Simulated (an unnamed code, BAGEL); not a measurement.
# How long does CAM-B3LYP take for CH2ClFO?

CH2ClFO (SMILES OC(F)Cl) has 6 atoms, and is taken here as neutral and with spin multiplicity 3, which need not be its ground state. A run at the CAM-B3LYP/x2c-TZVPPall level (163 basis functions) took 13 s in the unnamed code, on 2 threads of an Arm Neoverse V2.

Neighbour distances include: C–Cl 1.79 Å, C–F 1.36 Å, C–O 1.35 Å, O–H 0.97 Å. Single point, run with the unnamed code. Settings: x2c-TZVPPall (163 functions); unrestricted. CAM-B3LYP took 13 s on 2 threads of an Arm Neoverse V2. Result: energy −675.95574 hartree.

Neighbour distances include: C–Cl 1.79 Å, C–F 1.36 Å, C–O 1.35 Å, O–H 0.97 Å. Single point, run with BAGEL 1.2.2. Settings: aug-cc-pVDZ (114 functions); restricted open-shell; density fitting with qzvpp-jkfit. HF took 12 s on 1 thread of an Arm Neoverse V2. Result: energy −672.60570 hartree, dipole 1.09 D.

The CAM-B3LYP/x2c-TZVPPall run was launched with `dft run in.yaml --threads 2 --pin off --events-out ev --progress --plain --max-ram 4352MiB`.

Times are wall-clock times, each measured once on a shared host, where other jobs can slow it. The unnamed code was a development build of December 2026, and later builds may differ in speed. Unless noted, its times include a search for a lower state from other starts. The results hold for the settings shown, and need not be converged.
